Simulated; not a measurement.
# The cost of calculations on CsCl

The system is a crystal of composition CsCl. A relaxation of cell and atoms at the r²SCAN+rVV10 level (8 atoms, 6×6×2 k mesh) finished in 5.5 min, on 4 threads of an Arm Neoverse V1. Every run below took under ten minutes.

Starting cell: 8 atoms, space group P6_3mc, edges of 5.504, 5.504 and 17.079 Å, angles of 90°, 90° and 120°, 56.00 Å³ per atom. Relaxation of cell and atoms, run with an electronic-structure code. Settings: plane waves to 500 eV with PAW; a 6×6×2 k mesh; no spin polarisation. r²SCAN+rVV10 took 5.5 min on 4 threads of an Arm Neoverse V1. Result: relaxed volume 49.12 Å³/atom, gap 4.84 eV.

Starting cell: 8 atoms, space group P6_3mc, edges of 5.302, 5.302 and 17.316 Å, angles of 90°, 90° and 120°, 52.69 Å³ per atom. Relaxation of cell and atoms, computed with an electronic-structure code. Further output: fields on a grid. Settings: plane waves to 420 eV with PAW; a 6×6×2 k mesh; no spin polarisation. PBEsol took 47 s on 4 threads of an Arm Neoverse V1. Result: relaxed volume 56.00 Å³/atom, gap 4.48 eV.

The r²SCAN+rVV10 run was launched with `dft run input.yaml --threads 4 --pin off --max-ram 4608MiB --backend cpu --events-out ev --progress --plain --runs-dir out`.

Times are wall-clock times, each measured once on a host shared with other jobs, which makes it rough. The times of the program are those of a development build of December 2026. Gaps are read on the k mesh, which can miss the band edges. The results hold for the settings shown, and need not be converged.
